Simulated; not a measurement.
# Timings for C2H11NSSi2: HF and r²SCAN

C2H11NSSi2 (SMILES [SiH3]N[SiH2]CCS) has 17 atoms, and is taken here as neutral and with spin multiplicity 1. A run at the r²SCAN-D4/def2-SVP level (151 basis functions) took 2.5 s, on 4 threads of an Arm Neoverse V1.

Neighbour distances include: C–S 1.83 Å, Si–N 1.73 to 1.74 Å, Si–C 1.90 Å, C–C 1.51 Å. Single points, computed with an electronic-structure code. Each run used 4 threads of an Arm Neoverse V1.
- r²SCAN-D4 (def2-SVP, 151 functions; no search from other starts): 2.5 s; energy −1114.22825 hartree
- HF (STO-3G, 53 functions): 0.22 s; energy −1099.39028 hartree

No ratio is drawn from the two times, since the runs differ in settings.

The r²SCAN-D4/def2-SVP run was launched with `dft run input.yaml --threads 4 --pin off --max-ram 7830MiB --events-out events.jsonl --progress --plain --runs-dir runs`.

Times are wall-clock times, each measured once on a shared host, where other jobs can slow it. The program was a development build of December 2026, and later builds may differ in speed. Unless noted, its times include a search for a lower state from other starts. The results hold for the settings shown, and need not be converged.
